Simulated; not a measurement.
# Au3F2 at 8 levels of theory: results, times and hardware

Au3F2 has 5 atoms, and is taken here as neutral and with spin multiplicity 2. A run at the CCSD(T)/def2-SVP level (124 basis functions) needed 7.6 min, on 4 threads of an Arm Neoverse V1, building on an earlier run.

Neighbour distances: Au–Au 2.50 to 2.66 Å, Au–F 1.91 to 2.20 Å. Single points, run with an electronic-structure code. Settings: unrestricted; no search from other starts; core potential; started from an earlier run. Each one ran with 4 threads of an Arm Neoverse V1.

| Method | Basis | Energy (hartree) | Correlation energy (hartree) | Dipole (D) | Wall time | Notes |
| --- | --- | --- | --- | --- | --- | --- |
| PBE-D4 | def2-TZVP (182 functions) | −606.95279 | – | 3.05 | 7.0 s | also forces |
| r²SCAN-D4 | def2-TZVP (182 functions) | −607.10102 | – | – | 10 s |  |
| HF | def2-TZVP (182 functions) | −603.31541 | – | – | 4.7 s |  |
| PBE0-D4 | def2-TZVP (182 functions) | −606.78535 | – | – | 11 s |  |
| ωB97M-V | def2-TZVP (182 functions) | −606.66873 | – | – | 35 s |  |
| ωB97X-V | def2-TZVP (182 functions) | −606.79947 | – | – | 27 s |  |
| MP2 | def2-TZVP (182 functions) | −605.10442 | −1.78901 | – | 7.5 s | 2 frozen orbitals |
| CCSD(T) | def2-SVP (124 functions) | −604.46046 | −1.42037 | – | 7.6 min | 2 frozen orbitals |

No ratio to PBE-D4/def2-TZVP is drawn for the higher levels, since the runs differ in settings. The T1 diagnostic reaches 0.063, so coupled cluster is less dependable here than usual.

The CCSD(T)/def2-SVP run was launched with `dft run in.yaml --threads 4 --pin off --events-out ev --progress --plain --max-ram 4787MiB`.

Times are wall-clock times, each measured once on a host shared with other jobs, which makes it rough. The times of the program are those of a development build of December 2026. Results belong to these settings; their convergence is not shown here.
